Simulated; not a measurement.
What r²SCAN and PBE0 cost for B3NH7Cl

B3NH7Cl has 12 atoms, and is taken here as neutral and with spin multiplicity 3, which need not be its ground state. A run at the PBE0/def2-TZVPD level (257 basis functions) took 2.1 min, on 2 threads of an Arm Neoverse V1. Every run below took under five minutes.

Neighbour distances include: B–Cl 1.75 Å, B–N 1.44 to 1.58 Å, B–B 1.88 Å, N–H 1.02 Å. Single point, run with an electronic-structure code. Settings: def2-TZVPD (257 functions); unrestricted. PBE0 took 2.1 min on 2 threads of an Arm Neoverse V1. Result: energy −593.31697 hartree.

Another geometry was used too. Neighbour distances include: B–Cl 1.71 Å, B–N 1.43 to 1.59 Å, B–B 1.90 Å, N–H 1.01 Å. Single point, run with an electronic-structure code. Settings: def2-SVP (109 functions); unrestricted; no search from other starts. r²SCAN-D4 took 7.2 s on 2 threads of an Arm Neoverse V1. Result: energy −593.22482 hartree.

The PBE0/def2-TZVPD run was launched with:
    dft run input.yaml --threads 2 --pin off --max-ram 4350MiB --events-out events.jsonl --progress --plain --runs-dir runs

Times are wall-clock times, each measured once on a host shared with other jobs, which makes it rough. The times of the program are those of a development build of December 2026. Unless noted, its times include a search for a lower state from other starts. The results hold for the settings shown, and need not be converged.
